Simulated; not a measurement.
# The cost of calculations on C2H2F2Si

C2H2F2Si (SMILES FC#C[SiH2]F) has 7 atoms, and is taken here as neutral and with spin multiplicity 1. A run at the r²SCAN-D4/def2-SVP level (84 basis functions) took 2.4 s, on 1 thread of an Arm Neoverse V1. Every run below took under ten seconds.

Neighbour distances include: Si–F 1.61 Å, Si–C 1.85 Å, C–F 1.29 Å, C–C 1.20 Å. Single points, run with an electronic-structure code. Each one ran with 1 thread of an Arm Neoverse V1.

| Method | Basis | Energy (hartree) | Wall time | Notes |
| --- | --- | --- | --- | --- |
| r²SCAN-D4 | def2-SVP (84 functions) | −566.09246 | 2.4 s | no search from other starts |
| HF | STO-3G (31 functions) | −557.58590 | 0.16 s |  |

No cost ratio is given, since the runs differ in settings.

The r²SCAN-D4/def2-SVP run was launched with `dft run input.yaml --threads 1 --pin off --max-ram 2610MiB --events-out events.jsonl --progress --plain --runs-dir runs`.

Times are wall-clock times, each measured once on a host shared with other jobs, which makes it rough. The program was a development build of December 2026, and later builds may differ in speed. Unless noted, its times include a search for a lower state from other starts. Results belong to these settings; their convergence is not shown here.
